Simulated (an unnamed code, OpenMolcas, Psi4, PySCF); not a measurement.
# The cost of calculations on C3H4

C3H4 has 7 atoms, and is taken here with a charge of −1 and with spin multiplicity 2. A run at the CCSD(T)/aug-cc-pVDZ level (105 basis functions) finished in 2.4 min in the unnamed code, on 1 thread of an Arm Neoverse V1.

Neighbour distances: C–C 1.29 to 1.50 Å, C–H 1.08 to 1.09 Å. Single points, computed with the unnamed code. Settings: aug-cc-pVDZ (105 functions); unrestricted. Each one ran with 1 thread of an Arm Neoverse V1.

| Method | Energy (hartree) | Correlation energy (hartree) | Wall time | Notes |
| --- | --- | --- | --- | --- |
| PBE | −116.44763 | – | 37 s |  |
| revPBE | −116.57941 | – | 46 s |  |
| r²SCAN | −116.52592 | – | 94 s |  |
| HF | −115.79837 | – | 42 s |  |
| B3LYP | −116.60585 | – | 77 s |  |
| PBE0 | −116.46035 | – | 45 s |  |
| ωB97M-V | −116.53212 | – | 4.5 min |  |
| B2PLYP | −116.46588 | – | 2.5 min | 3 frozen orbitals |
| MP2 | −116.21597 | −0.41760 | 43 s | 3 frozen orbitals |
| RPA@PBE | −116.46710 | −0.69065 | 47 s | 3 frozen orbitals |
| CCSD(T) | −116.26402 | −0.46564 | 2.4 min | 3 frozen orbitals |

No ratio to PBE is drawn for the higher levels, because of different settings or searches for a lower state. The highest filled level lies above zero in at least one run, where the extra charge is then held only by the finite basis. MP2 gives 90 % of the correlation energy of CCSD(T). The T1 diagnostic reaches 0.050, so coupled cluster is less dependable here than usual.

The geometry is the same as above. Single points, run with Psi4 1.11. Settings: aug-cc-pVDZ (105 functions); unrestricted.

| Method | Energy (hartree) | Correlation energy (hartree) | Hardware | Notes |
| --- | --- | --- | --- | --- |
| PBE | −116.44763 | – | 1 thread, AMD EPYC 7R43 (Zen 3) | also forces |
| r²SCAN | −116.52593 | – | 1 thread, Intel Xeon Platinum 8259CL (Cascade Lake) | also forces |
| HF | −115.79263 | – | 1 thread, Intel Xeon 6975P-C (Granite Rapids) | also forces |
| ωB97M-V | −116.49962 | – | 1 thread, Intel Xeon Platinum 8375C (Ice Lake) |  |
| DSD-PBEP86 | −116.30080 | – | 1 thread, Intel Xeon Platinum 8259CL (Cascade Lake) | 3 frozen orbitals; density fitting for correlation |
| MP2 | −116.20915 | −0.41652 | 1 thread, Intel Xeon 6975P-C (Granite Rapids) | 3 frozen orbitals |
| MP3 | −116.23377 | −0.44114 | 1 thread, Intel Xeon Platinum 8259CL (Cascade Lake) | 3 frozen orbitals |
| CCSD | −116.23795 | −0.44532 | 1 thread, Intel Xeon 6975P-C (Granite Rapids) | 3 frozen orbitals |

The highest filled level lies above zero in at least one run, where the extra charge is then held only by the finite basis. MP2 gives 94 % of the correlation energy of CCSD.

The geometry is the same as above. Single points, run with PySCF 2.14.0. Settings: aug-cc-pVDZ (105 functions); unrestricted. Hardware for each run: 1 thread of an Arm Neoverse V1.

| Method | Energy (hartree) | Correlation energy (hartree) | Notes |
| --- | --- | --- | --- |
| PBE | −116.44763 | – |  |
| r²SCAN | −116.52592 | – |  |
| B3LYP | −116.60585 | – |  |
| B2PLYP | −116.46146 | – | 3 frozen orbitals |
| CCSD(T) | −116.26404 | −0.46568 | 3 frozen orbitals |

The highest filled level lies above zero in at least one run, where the extra charge is then held only by the finite basis.

The geometry is the same as above. Single points, computed with OpenMolcas 26.06. Settings: aug-cc-pVDZ (105 functions); unrestricted. Hardware for each run: 1 thread of an Arm Neoverse V1.

| Method | Energy (hartree) |
| --- | --- |
| PBE | −116.44763 |
| r²SCAN | −116.52592 |
| HF | −115.79835 |
| B3LYP | −116.60586 |

The highest filled level lies above zero in at least one run, where the extra charge is then held only by the finite basis.

The CCSD(T) (unnamed code) run was launched with `dft run molecule.yaml --threads 1 --pin off --max-ram 3480MiB --events-out events.jsonl --progress --plain --runs-dir runs`.

Times are wall-clock times, each measured once on a shared host, where other jobs can slow it. The times of the unnamed code are those of a development build of December 2026. Unless noted, its times include a search for a lower state from other starts. The results hold for the settings shown, and need not be converged.
